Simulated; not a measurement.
# The cost of calculations on CH2BGaO2S

CH2BGaO2S (SMILES O[BH][Ga]1[O][C]1=S) has 8 atoms, and is taken here as neutral and with spin multiplicity 1. A run at the CCSD(T)/def2-TZVPP level (242 basis functions) took 71 s, on 4 threads of an Intel Xeon 6975P-C (Granite Rapids). Every run below took under five minutes.

Neighbour distances include: Ga–O 2.10 Å, Ga–C 2.05 Å, Ga–B 2.17 Å, C–S 1.60 Å. Single points, computed with an electronic-structure code. Each run used 4 threads of an Intel Xeon 6975P-C (Granite Rapids).

| Method | Basis | Energy (hartree) | Correlation energy (hartree) | HOMO–LUMO gap (eV) | Dipole (D) | Wall time | Notes |
| --- | --- | --- | --- | --- | --- | --- | --- |
| LDA | def2-TZVPP (242 functions) | −2531.68989 | – | 1.42 | – | 1.4 s |  |
| revPBE-D4 | def2-TZVPP (242 functions) | −2537.51971 | – | 1.53 | – | 1.6 s |  |
| B97M-V | def2-TZVPP (242 functions) | −2537.25891 | – | 1.71 | – | 4.4 s |  |
| r²SCAN-D4 | def2-TZVPP (242 functions) | −2537.62159 | – | 1.80 | 2.98 | 3.0 s | also forces |
| HSE06-D4 | def2-TZVPP (242 functions) | −2537.11675 | – | 2.44 | – | 2.6 s |  |
| PBE0-D4 | def2-TZVPP (242 functions) | −2537.13430 | – | 3.19 | – | 2.4 s |  |
| r²SCAN0-D4 | def2-TZVPP (242 functions) | −2537.54628 | – | 3.36 | – | 3.5 s |  |
| B2PLYP | def2-TZVPP (242 functions) | −2537.12253 | – | – | – | 5.5 s | 18 frozen orbitals |
| MP2 | def2-QZVPP (447 functions) | −2535.80053 | −1.44045 | – | – | 20 s | 18 frozen orbitals |
| RPA@PBE | def2-TZVPP (242 functions) | −2535.94463 | −1.73801 | – | – | 6.0 s | 18 frozen orbitals |
| CCSD(T) | def2-TZVPP (242 functions) | −2535.48864 | −1.18945 | – | – | 71 s | 18 frozen orbitals |

At the same numerical settings on the same kind of machine, B2PLYP/def2-TZVPP took about 4.1 times as long as LDA/def2-TZVPP, RPA@PBE/def2-TZVPP about 4.4 times and CCSD(T)/def2-TZVPP about 52 times. No ratio to LDA/def2-TZVPP is drawn for r²SCAN-D4/def2-TZVPP or MP2/def2-QZVPP, since the runs differ in settings.

The CCSD(T)/def2-TZVPP run was launched with `dft run in.yaml --threads 4 --pin off --events-out ev --progress --plain --max-ram 10444MiB`.

Times are wall-clock times, each measured once on a shared host, where other jobs can slow it. The times of the program are those of a development build of December 2026. Unless noted, its times include a search for a lower state from other starts. Results belong to these settings; their convergence is not shown here.
